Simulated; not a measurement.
# C3H9SSb: results and run times by method

C3H9SSb (SMILES C[CH2][Sb]([CH3])[SH]) has 14 atoms, and is taken here as neutral and with spin multiplicity 1. A run at the CCSD(T)/def2-SVP level (131 basis functions) finished in 43 s, on 2 threads of an Arm Neoverse V1. Every run below took under a minute.

Neighbour distances include: Sb–S 2.47 Å, C–Sb 2.18 to 2.19 Å, C–C 1.52 Å, S–H 1.35 Å. Single points, run with an electronic-structure code. Settings: core potential. Each one ran with 2 threads of an Arm Neoverse V1.

| Method | Basis | Energy (hartree) | Correlation energy (hartree) | HOMO–LUMO gap (eV) | Dipole (D) | Wall time | Notes |
| --- | --- | --- | --- | --- | --- | --- | --- |
| PBE0 | def2-SVPD (191 functions) | −757.71602 | – | 5.85 | 2.00 | 10 s | also forces |
| MP2 | def2-TZVPP (311 functions) | −756.78224 | −1.07100 | – | – | 16 s | 12 frozen orbitals |
| CCSD(T) | def2-SVP (131 functions) | −756.21392 | −0.78488 | – | – | 43 s | 12 frozen orbitals |

No ratio to PBE0/def2-SVPD is drawn for MP2/def2-TZVPP or CCSD(T)/def2-SVP, since the runs differ in settings.

Another geometry was used too. Neighbour distances include: Sb–S 2.44 Å, C–Sb 2.17 to 2.19 Å, C–C 1.51 Å, S–H 1.32 Å. Single point, computed with an electronic-structure code. Settings: def2-SVP (131 functions); no search from other starts; core potential. r²SCAN-D4 took 3.3 s on 2 threads of an Arm Neoverse V1. Result: energy −757.97117 hartree.

The CCSD(T)/def2-SVP run was launched with `dft run input.yaml --threads 2 --pin off --max-ram 4350MiB --events-out events.jsonl --progress --plain --runs-dir runs`.

Times are wall-clock times, each measured once on a shared host, where other jobs can slow it. The program was a development build of December 2026, and later builds may differ in speed. Unless noted, its times include a search for a lower state from other starts. Results belong to these settings; their convergence is not shown here.
